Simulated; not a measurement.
# C5H7BrO2 at 3 levels of theory: results, times and hardware

C5H7BrO2 (SMILES CC(=CC(=O)O)CBr) has 15 atoms, and is taken here as neutral and with spin multiplicity 1. A run at the CCSD(T)/def2-SVP level (165 basis functions) finished in 99 s, on 4 threads of an Arm Neoverse V1. Every run below took under five minutes.

Neighbour distances include: C–Br 1.99 Å, C–O 1.21 to 1.35 Å, C–C 1.35 to 1.50 Å, O–H 0.97 Å. Single points, computed with an electronic-structure code. Hardware for each run: 4 threads of an Arm Neoverse V1.

| Method | Basis | Energy (hartree) | Correlation energy (hartree) | Wall time | Notes |
| --- | --- | --- | --- | --- | --- |
| MP2 | def2-TZVPP (363 functions) | −2917.26134 | −1.55879 | 17 s | 16 frozen orbitals |
| CCSD(T) | def2-SVP (165 functions) | −2916.34929 | −1.35968 | 99 s | 16 frozen orbitals |

No ratio is drawn from the two times, since the runs differ in settings.

Another geometry was used too. Neighbour distances include: C–Br 1.97 Å, C–O 1.21 to 1.34 Å, C–C 1.34 to 1.49 Å, O–H 0.97 Å. Single point, run with an electronic-structure code. Settings: def2-SVP (165 functions); no search from other starts. r²SCAN-D4 took 2.7 s on 4 threads of an Arm Neoverse V1. Result: energy −2918.59448 hartree.

The CCSD(T)/def2-SVP run was launched with `dft run input.yaml --threads 4 --pin off --max-ram 7830MiB --events-out events.jsonl --progress --plain --runs-dir runs`.

Times are wall-clock times, each measured once on a shared host, where other jobs can slow it. The program was a development build of December 2026, and later builds may differ in speed. Unless noted, its times include a search for a lower state from other starts. The results hold for the settings shown, and need not be converged.
